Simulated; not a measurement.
How long does CCSD(T) take for GeSiN2H8?

GeSiN2H8 (SMILES [NH2][GeH]([NH2])[SiH3]) has 12 atoms, and is taken here as neutral and with spin multiplicity 1. A run at the CCSD(T)/def2-TZVPP level (264 basis functions) took 3.5 min, on 4 threads of an Arm Neoverse V2. Every run below took under five minutes.

Neighbour distances include: Ge–Si 2.39 Å, Ge–N 1.84 Å, Ge–H 1.55 Å, Si–H 1.49 Å. Single points, run with an electronic-structure code. Hardware for each run: 4 threads of an Arm Neoverse V2.

Method      Basis                       Energy (hartree)  Correlation energy (hartree)  HOMO–LUMO gap (eV)  Dipole (D)  Wall time  Notes
BLYP-D4     def2-TZVPP (264 functions)  −2480.91749       –                             4.99                –           2.0 s
revPBE-D4   def2-TZVPP (264 functions)  −2480.66311       –                             5.05                –           2.1 s
B97M-V      def2-TZVPP (264 functions)  −2480.41617       –                             5.52                –           8.5 s
r²SCAN-D4   def2-TZVPP (264 functions)  −2480.79957       –                             5.57                0.41        4.5 s      also forces
HSE06-D4    def2-TZVPP (264 functions)  −2480.37537       –                             6.32                –           3.5 s
PBE0-D4     def2-TZVPP (264 functions)  −2480.38824       –                             7.09                –           3.2 s
r²SCAN0-D4  def2-TZVPP (264 functions)  −2480.76318       –                             7.44                –           4.7 s
B2PLYP      def2-TZVPP (264 functions)  −2480.31519       –                             –                   –           6.0 s      16 frozen orbitals
MP2         def2-QZVPP (513 functions)  −2479.12791       −1.12770                      –                   –           24 s       16 frozen orbitals
RPA@PBE     def2-TZVPP (264 functions)  −2479.24297       −1.36661                      –                   –           5.5 s      16 frozen orbitals
CCSD(T)     def2-TZVPP (264 functions)  −2478.84065       −0.89712                      –                   –           3.5 min    16 frozen orbitals

With matching settings and hardware, B2PLYP/def2-TZVPP took about 2.9 times as long as BLYP-D4/def2-TZVPP, RPA@PBE/def2-TZVPP about 2.7 times and CCSD(T)/def2-TZVPP about 100 times. No ratio to BLYP-D4/def2-TZVPP is drawn for r²SCAN-D4/def2-TZVPP or MP2/def2-QZVPP, since the runs differ in settings.

The CCSD(T)/def2-TZVPP run was launched with:
    dft run in.yaml --threads 4 --pin off --events-out ev --progress --plain --max-ram 10444MiB

Times are wall-clock times, each measured once on a shared host, where other jobs can slow it. The times of the program are those of a development build of December 2026. Unless noted, its times include a search for a lower state from other starts. The results hold for the settings shown, and need not be converged.
